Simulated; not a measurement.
# CH3FGeOS at 8 levels of theory: results, times and hardware

CH3FGeOS (SMILES [F][Ge]1([SH])[CH2][O]1) has 8 atoms, and is taken here as neutral and with spin multiplicity 1. A run at the CCSD(T)/def2-TZVPP level (225 basis functions) finished in 2.4 min, on 4 threads of an Arm Neoverse V1. Every run below took under five minutes.

Neighbour distances include: Ge–S 2.18 Å, Ge–F 1.72 Å, Ge–O 1.80 Å, Ge–C 1.88 Å. Single points, run with an electronic-structure code. Each one ran with 4 threads of an Arm Neoverse V1.

| Method | Basis | Energy (hartree) | Correlation energy (hartree) | HOMO–LUMO gap (eV) | Dipole (D) | Wall time | Notes |
| --- | --- | --- | --- | --- | --- | --- | --- |
| PBE-D4 | def2-TZVPP (225 functions) | −2689.60390 | – | 3.73 | 2.61 | 2.2 s | also forces |
| r²SCAN-D4 | def2-TZVPP (225 functions) | −2690.17049 | – | 4.20 | 2.71 | 4.6 s | also forces |
| B3LYP-D4 | def2-TZVPP (225 functions) | −2690.37299 | – | 5.41 | 2.81 | 4.4 s | also forces |
| PBE0-D4 | def2-TZVPP (225 functions) | −2689.68481 | – | 5.93 | – | 3.0 s |  |
| ωB97X-V | def2-TZVPP (225 functions) | −2689.97893 | – | 10.38 | – | 7.0 s |  |
| B2PLYP | def2-TZVPP (225 functions) | −2689.67306 | – | – | – | 5.5 s | 17 frozen orbitals |
| MP2 | def2-QZVPP (420 functions) | −2688.40607 | −1.41033 | – | – | 19 s | 17 frozen orbitals |
| CCSD(T) | def2-TZVPP (225 functions) | −2688.07280 | −1.14078 | – | – | 2.4 min | 17 frozen orbitals |

On like hardware and at like settings, r²SCAN-D4/def2-TZVPP took about 2.1 times as long as PBE-D4/def2-TZVPP, and B3LYP-D4/def2-TZVPP about 2.0 times. No ratio to PBE-D4/def2-TZVPP is drawn for the other higher levels, since the runs differ in settings.

The CCSD(T)/def2-TZVPP run was launched with `dft run in.yaml --threads 4 --pin off --events-out ev --progress --plain --max-ram 10444MiB`.

Times are wall-clock times, each measured once on a shared host, where other jobs can slow it. The times of the program are those of a development build of December 2026. Unless noted, its times include a search for a lower state from other starts. The results hold for the settings shown, and need not be converged.
